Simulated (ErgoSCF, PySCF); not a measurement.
# The cost of calculations on SnH2Cl

SnH2Cl (SMILES [Cl][SnH2]) has 4 atoms, and is taken here as neutral and with spin multiplicity 4, which need not be its ground state. A run at the PBE0/3-21G level (50 basis functions) took 17 s in ErgoSCF, on 1 thread of an Arm Neoverse V2. Every run below took under a minute.

Neighbour distances: Sn–Cl 2.34 Å, Sn–H 1.72 Å. Single point, run with ErgoSCF 3.8. Settings: 3-21G (50 functions); unrestricted. PBE0 took 17 s on 1 thread of an Arm Neoverse V2. Result: energy −6457.65659 hartree, dipole 0.56 D.

The geometry is the same as above. Single point, run with PySCF 2.14.0. Settings: x2c-TZVPPall (130 functions); unrestricted; sfX2C. HF took 13 s on 1 thread of an Intel Xeon Platinum 8488C (Sapphire Rapids). Result: energy −6635.75486 hartree, dipole 1.92 D.

The PBE0/3-21G run was launched with `ergo run.inp`.

Times are wall-clock times, each measured once on a host shared with other jobs, which makes it rough. The results hold for the settings shown, and need not be converged.
